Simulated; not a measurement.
# Li2I2: results and run times by method

Li2I2 has 4 atoms, and is taken here as neutral and with spin multiplicity 5, which need not be its ground state. A run at the CCSD(T)/def2-TZVPP level (138 basis functions) needed 2.5 min, on 4 threads of an Arm Neoverse V2, building on an earlier run. Every run below took under five minutes.

No bond of normal length joins Li, Li, I and I, which come within 3.60 Å. Single points, run with an electronic-structure code. Settings: unrestricted; core potential; started from an earlier run. Each run used 4 threads of an Arm Neoverse V2.

| Method | Basis | Energy (hartree) | Correlation energy (hartree) | Wall time | Notes |
| --- | --- | --- | --- | --- | --- |
| PBE-D4 | def2-TZVP (128 functions) | −610.27022 | – | 3.9 s | no search from other starts |
| revPBE-D4 | def2-TZVP (128 functions) | −610.43853 | – | 4.1 s | no search from other starts |
| B97M-V | def2-TZVP (128 functions) | −610.34808 | – | 22 s | no search from other starts |
| r²SCAN-D4 | def2-TZVP (128 functions) | −610.55885 | – | 11 s | no search from other starts |
| HF | def2-TZVP (128 functions) | −608.17393 | – | 3.3 s | no search from other starts |
| BHLYP-D4 | def2-TZVP (128 functions) | −610.25761 | – | 6.0 s | no search from other starts |
| PBE0-D4 | def2-TZVP (128 functions) | −610.33281 | – | 22 s |  |
| ωB97M-V | def2-TZVP (128 functions) | −610.27268 | – | 28 s | no search from other starts |
| MP2 | def2-TZVP (128 functions) | −609.17601 | −1.00208 | 5.0 s | 8 frozen orbitals; no search from other starts |
| RPA@PBE | def2-TZVP (128 functions) | −609.50678 | −1.35813 | 6.5 s | 8 frozen orbitals; no search from other starts |
| CCSD(T) | def2-TZVPP (138 functions) | −609.16096 | −0.98654 | 2.5 min | 8 frozen orbitals; no search from other starts |

No ratio to PBE-D4/def2-TZVP is drawn for the higher levels, because of different settings or a start from an earlier run.

The CCSD(T)/def2-TZVPP run was launched with `dft run in.yaml --threads 4 --pin off --events-out ev --progress --plain --max-ram 3916MiB`.

Each time is the wall time of a single run on a shared host, where other jobs can slow it. The times of the program are those of a development build of December 2026. Unless noted, its times include a search for a lower state from other starts. Results belong to these settings; their convergence is not shown here.
